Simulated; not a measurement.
# How long does r²SCAN take for InGaNH2?

InGaNH2 has 5 atoms, and is taken here with a charge of −1 and with spin multiplicity 3, which need not be its ground state. A run at the r²SCAN-D4/def2-SVPD level (106 basis functions) finished in 3.6 s, on 1 thread of an AMD EPYC 9R45 (Zen 5). Every run below took under a minute.

Neighbour distances: In–N 2.36 Å, Ga–N 1.80 Å. No bond of normal length joins InGaN, H and H, which come within 2.33 Å. Single points, computed with an electronic-structure code. Settings: unrestricted. Each one ran with 1 thread of an AMD EPYC 9R45 (Zen 5).

| Method | Basis | Energy (hartree) | Wall time | Notes |
| --- | --- | --- | --- | --- |
| r²SCAN-D4 | def2-SVPD (106 functions) | −2170.58793 | 3.6 s | no search from other starts; core potential |
| HF | STO-3G (52 functions) | −7638.53773 | 21 s |  |

No cost ratio is given, since the runs differ in settings. ⟨S²⟩ of the unrestricted determinant reaches 3.61, against 2.00 for a pure spin state.

The r²SCAN-D4/def2-SVPD run was launched with `dft run input.yaml --threads 1 --pin off --max-ram 2610MiB --events-out events.jsonl --progress --plain --runs-dir runs`.

Times are wall-clock times, each measured once on a shared host, where other jobs can slow it. The times of the program are those of a development build of December 2026. Unless noted, its times include a search for a lower state from other starts. The results hold for the settings shown, and need not be converged.
